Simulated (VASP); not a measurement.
# The cost of calculations on O

The system is a periodic cell of composition O. A run at the r²SCAN level (1 atom, 1×1×1 k mesh) took 3.0 min in VASP, with 1 MPI rank on an Intel Xeon. Every run below took under five minutes.

Cell: 1 atom, edges of 8.500 Å, angles of 90°. Single point with populations and fields on a grid, computed with VASP 6.6.1. Settings: plane waves to 520 eV with PAW (O); a 1×1×1 k mesh; spin-polarised. PBE took 81 s with 1 MPI rank on an Intel Xeon Platinum 8259CL (Cascade Lake). Result: no gap, net moment 2.00 μB.

Another structure of this composition: 1 atom, edges of 8.000, 8.240 and 8.480 Å, angles of 90°. Single point with populations, computed with VASP 6.6.1. Settings: plane waves to 580 eV with PAW (O); a 1×1×1 k mesh; spin-polarised. r²SCAN took 3.0 min with 1 MPI rank on an Intel Xeon. Result: no gap, net moment 2.00 μB.

The time of r²SCAN includes a first step with PBE, which took 36 s.

Each step of the r²SCAN run was launched with `mpirun -np 1 vasp_gam > vasp.out`.

Each time is the wall time of a single run on a shared host, where other jobs can slow it. The 1×1×1 mesh is coarse, and a denser one would cost more. The results hold for the settings shown, and need not be converged.
